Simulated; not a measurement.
# Timings for Sn7O15Cl: PBE, HSE06 and more

The system is a supercell of composition Sn7O15Cl with a charge of −2 per cell. A run at the HSE06 level (23 atoms, 1×1×1 shifted k mesh) finished in 45 s, on 8 threads of an Intel Xeon Platinum 8559C (Emerald Rapids), building on an earlier run. Every run below took under a minute.

Cell: 23 atoms, edges of 6.827, 6.827 and 6.476 Å, angles of 90°, 13.12 Å³ per atom. Single points with forces, computed with an electronic-structure code. Settings: a 1×1×1 shifted k mesh; spin-polarised; total moment held. Hardware for each run: 8 threads of an Intel Xeon Platinum 8559C (Emerald Rapids).

| Method | Basis | Gap (eV) | Largest force (eV/Å) | Net moment (μB) | Wall time | Notes |
| --- | --- | --- | --- | --- | --- | --- |
| LDA | PAW (an earlier set), 420 eV | 0.18 | 0.555 | 1.00 | 3.5 s |  |
| PBE | PAW (an earlier set), 550 eV | 0.23 | 0.027 | 1.00 | 4.7 s |  |
| r²SCAN | PAW (an earlier set), 500 eV | 0.26 | 0.517 | 1.00 | 7.0 s |  |
| HSE06 | PAW (an earlier set), 420 eV | 0.77 | 0.789 | 1.00 | 45 s | started from an earlier run; also populations, field gradients and analysis of states |

No ratio to PBE is drawn for r²SCAN or HSE06, since the runs differ in settings. From LDA to HSE06 the gap goes from 0.18 to 0.77 eV. At one k point in this cell, the results of HSE06 may be off.

The HSE06 run was launched with `dft run input.yaml --threads 8 --pin off --max-ram 19783MiB --backend cpu --events-out ev --progress --plain --runs-dir out`.

Each time is the wall time of a single run on a host shared with other jobs, which makes it rough. The program was a development build of December 2026, and later builds may differ in speed. With spin, its times can include a search for a lower state. Gaps lie between the cell's highest filled and lowest empty level on the k mesh. The 1×1×1 mesh is coarse, and a denser one would cost more. The results hold for the settings shown, and need not be converged.
